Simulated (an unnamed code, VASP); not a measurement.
La9Ga8O24: results and run times by method

The system is a supercell of composition La9Ga8O24. A run at the HSE06 level (41 atoms, 1×1×1 shifted k mesh) took 36 s in the unnamed code, on one NVIDIA GB300 GPU and 8 threads of an Arm Neoverse V2.

Cell: 41 atoms, edges of 7.729 Å, angles of 90°, 11.26 Å³ per atom. Single points with forces, populations and analysis of states, computed with the unnamed code. Settings: a 1×1×1 shifted k mesh; spin-polarised; symmetry off. Each run used one NVIDIA GB300 GPU and 8 threads of an Arm Neoverse V2.

Method  Basis        Gap (eV)  Largest force (eV/Å)  Net moment (μB)  Wall time
r²SCAN  PAW, 500 eV  0.84      0.350                 1.00             7.7 s
HSE06   PAW, 420 eV  1.45      0.379                 1.00             36 s

No ratio is drawn from the two times, since the runs differ in settings. At one k point in this cell, the results of HSE06 may be off.

Cell: 41 atoms, edges of 7.729 Å, angles of 90°, 11.26 Å³ per atom. Its atoms' positions may differ from those above. Single point with forces, stress and populations, computed with VASP 6.6.1. Settings: plane waves to 520 eV with PAW (Ga_d, La, O); a 1×1×1 shifted k mesh; spin-polarised; symmetry off; PBEsol with 1 MPI rank on an AMD EPYC 7R43 (Zen 3). Result: pressure 18.6 GPa, largest force 0.055 eV/Å, net moment 0.97 μB.

A busy host probably lengthened the run of PBEsol.

The HSE06 run was launched with:
    dft run in.yaml --threads 8 --pin off --max-ram 118750MiB --runs-dir r --events-out ev --progress --plain --backend cuda --devices 0,

Times are wall-clock times, each measured once on a shared host, where other jobs can slow it. Other jobs may have used the GPU too. The times of the unnamed code are those of a development build of December 2026. With spin, its times can include a search for a lower state. Gaps lie between the cell's highest filled and lowest empty level on the k mesh. The 1×1×1 mesh is coarse, and a denser one would cost more. The results hold for the settings shown, and need not be converged.
